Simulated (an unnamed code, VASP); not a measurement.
# In3Ga13Sb13As3: PBEsol and HSE06

The system is a periodic cell of composition In3Ga13Sb13As3. A run at the HSE06 level (64 atoms, 1×1×1 k mesh) took 47 s in the unnamed code, on one NVIDIA GB200 GPU and 8 threads of an Arm Neoverse V2.

Cell: 64 atoms, space group P1, edges of 12.206 Å, angles of 90°, 28.41 Å³ per atom. Single point with forces, populations and analysis of states, run with the unnamed code. Settings: plane waves to 420 eV with PAW; a 1×1×1 k mesh; no spin polarisation. HSE06 took 47 s on one NVIDIA GB200 GPU and 8 threads of an Arm Neoverse V2. Result: gap 0.66 eV, largest force 0.100 eV/Å.

The cell is the same as above. Single point with forces and stress, run with VASP 6.6.1. Settings: plane waves to 500 eV with PAW (As, Ga_d, In_d, Sb); a 1×1×1 shifted k mesh; no spin polarisation; symmetry off. Result: gap 0.64 eV, pressure 0.1 GPa, largest force 0.014 eV/Å.

The HSE06 run was launched with `dft run in.yaml --threads 8 --pin off --max-ram 118750MiB --runs-dir r --events-out ev --progress --plain --backend cuda --devices 0, --max-vram 170GiB`.

Times are wall-clock times, each measured once on a host shared with other jobs, which makes it rough. Other jobs may have used the GPU too. The unnamed code was a development build of December 2026, and later builds may differ in speed. Gaps are read on the k mesh, which can miss the band edges. Results belong to these settings; their convergence is not shown here.
